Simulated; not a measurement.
# What PBE and r²SCAN cost for Ba2Te

The system is a crystal of composition Ba2Te. A run at the r²SCAN level (3 atoms, 12×12×12 k mesh) finished in 58 s, on 1 thread of an Intel Xeon 6975P-C (Granite Rapids).

Cell: 3 atoms, space group R-3m, edges of 8.617 Å, angles of 32.4°, 54.44 Å³ per atom. Single points with forces and stress, computed with an electronic-structure code. Settings: a 12×12×12 k mesh; no spin polarisation. Each run used 1 thread of an Intel Xeon 6975P-C (Granite Rapids).

| Method | Basis | Gap (eV) | Pressure (GPa) | Largest force (eV/Å) | Wall time | Notes |
| --- | --- | --- | --- | --- | --- | --- |
| PBE | PAW, 420 eV | none | 0.0 | 0.002 | 1.8 min | also bands on a path, DOS, Bader charges, populations and fields on a grid |
| r²SCAN | PAW, 500 eV | none | 0.2 | 0.008 | 58 s |  |

No cost ratio is given, since the runs differ in settings.

The r²SCAN run was launched with `dft run input.yaml --threads 1 --pin off --max-ram 2560MiB --backend cpu --events-out ev --progress --plain --runs-dir out`.

Times are wall-clock times, each measured once on a shared host, where other jobs can slow it. The times of the program are those of a development build of December 2026. The results hold for the settings shown, and need not be converged.
